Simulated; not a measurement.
# What PBE and CCSD(T) cost for C2H2B

C2H2B has 5 atoms, and is taken here as neutral and with spin multiplicity 2. A run at the CCSD(T)/def2-TZVPP level (121 basis functions) finished in 11 s, on 2 threads of an Intel Xeon 6975P-C (Granite Rapids). Every run below took under a minute.

Neighbour distances: C–C 1.28 Å, B–C 1.47 Å, B–H 1.19 to 1.20 Å. Single points, computed with an electronic-structure code. Settings: def2-TZVPP (121 functions); unrestricted. Each run used 2 threads of an Intel Xeon 6975P-C (Granite Rapids).
- PBE-D4: 1.2 s; energy −101.95284 hartree
- r²SCAN-D4: 2.6 s; energy −102.03375 hartree
- B3LYP-D4: 1.6 s; energy −102.11448 hartree
- PBE0-D4: 1.4 s; energy −101.96034 hartree
- ωB97M-V: 6.5 s; energy −102.05333 hartree
- CCSD(T) (3 frozen orbitals): 11 s; energy −101.85129 hartree, correlation energy −0.39633 hartree

No ratio to PBE-D4 is drawn for the higher levels, because of different settings or searches for a lower state. The T1 diagnostic reaches 0.069, so coupled cluster is less dependable here than usual.

The CCSD(T) run was launched with `dft run in.yaml --threads 2 --pin off --events-out ev --progress --plain --max-ram 4352MiB`.

Times are wall-clock times, each measured once on a shared host, where other jobs can slow it. The times of the program are those of a development build of December 2026. Unless noted, its times include a search for a lower state from other starts. The results hold for the settings shown, and need not be converged.
